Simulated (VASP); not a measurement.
# NaGeO3 at 2 levels of theory: results, times and hardware

The system is a crystal of composition NaGeO3. A relaxation of cell and atoms at the r²SCAN level (5 atoms, 6×6×6 k mesh) finished in 2.8 min in VASP, with 1 MPI rank on an Intel Xeon.

Starting cell: 5 atoms, space group Pm-3m, edges of 3.760 Å, angles of 90°, 10.63 Å³ per atom. Relaxations of cell and atoms, computed with VASP 6.6.1. Settings: no spin polarisation.
- PBEsol (plane waves to 600 eV with PAW (Ge_d, Na_pv, O); 7×7×7 mesh): 38 s with 1 MPI rank on an AMD EPYC 9R14 (Zen 4); relaxed volume 10.36 Å³/atom, no gap
- r²SCAN (plane waves to 660 eV with PAW (Ge_d, Na_pv, O); 6×6×6 mesh): 2.8 min with 1 MPI rank on an Intel Xeon; relaxed volume 10.24 Å³/atom, no gap

No ratio is drawn from the two times, since the runs differ in hardware and settings. The time of r²SCAN includes a first relaxation with PBE, which took 23 s.

Each step of the r²SCAN run was launched with `mpirun -np 1 vasp_std > vasp.out`.

Each time is the wall time of a single run on a host shared with other jobs, which makes it rough. The results hold for the settings shown, and need not be converged.
